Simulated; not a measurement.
# How long does CCSD(T) take for GeH4BrF?

GeH4BrF has 7 atoms, and is taken here as neutral and with spin multiplicity 1. A run at the CCSD(T)/def2-TZVPP level (183 basis functions) finished in 67 s, on 4 threads of an Arm Neoverse V2.

Neighbour distances: Ge–Br 2.33 Å, Ge–H 1.53 Å, F–H 0.93 Å. No bond of normal length joins GeH3Br and HF, which come within 2.36 Å. The geometry need not be a minimum. Single points, computed with an electronic-structure code. Each run used 4 threads of an Arm Neoverse V2.

| Method | Basis | Energy (hartree) | Correlation energy (hartree) | HOMO–LUMO gap (eV) | Wall time | Notes |
| --- | --- | --- | --- | --- | --- | --- |
| LDA | def2-TZVPP (183 functions) | −4746.09261 | – | – | 0.75 s |  |
| PBE-D4 | def2-TZVPP (183 functions) | −4752.68724 | – | – | 1.2 s |  |
| B97M-V | def2-TZVPP (183 functions) | −4752.60225 | – | – | 6.0 s |  |
| r²SCAN-D4 | def2-TZVPP (183 functions) | −4753.42279 | – | – | 2.7 s |  |
| HF | STO-3G (45 functions) | −4696.79201 | – | – | 0.15 s |  |
| B3LYP-D4 | def2-TZVPP (183 functions) | −4753.57825 | – | – | 1.9 s |  |
| PBE0-D4 | def2-TZVPP (183 functions) | −4752.83534 | – | 7.71 | 1.9 s |  |
| ωB97M-V | def2-TZVPP (183 functions) | −4753.18943 | – | – | 6.0 s |  |
| PBE-QIDH | def2-TZVPP (183 functions) | −4752.18782 | – | – | 3.3 s | 19 frozen orbitals |
| MP2 | def2-QZVPP (355 functions) | −4751.15461 | −1.42201 | – | 13 s | 19 frozen orbitals |
| RPA@PBE | def2-TZVPP (183 functions) | −4750.83556 | −1.25462 | – | 2.9 s | 19 frozen orbitals |
| CCSD(T) | def2-TZVPP (183 functions) | −4750.49433 | −0.85823 | – | 67 s | 19 frozen orbitals |

On like hardware and at like settings, PBE-QIDH/def2-TZVPP took about 2.6 times as long as PBE-D4/def2-TZVPP, RPA@PBE/def2-TZVPP about 2.3 times and CCSD(T)/def2-TZVPP about 54 times. No ratio to PBE-D4/def2-TZVPP is drawn for MP2/def2-QZVPP, since the runs differ in settings.

The CCSD(T)/def2-TZVPP run was launched with `dft run in.yaml --threads 4 --pin off --events-out ev --progress --plain --max-ram 9574MiB`.

Times are wall-clock times, each measured once on a host shared with other jobs, which makes it rough. The program was a development build of December 2026, and later builds may differ in speed. Unless noted, its times include a search for a lower state from other starts. The results hold for the settings shown, and need not be converged.
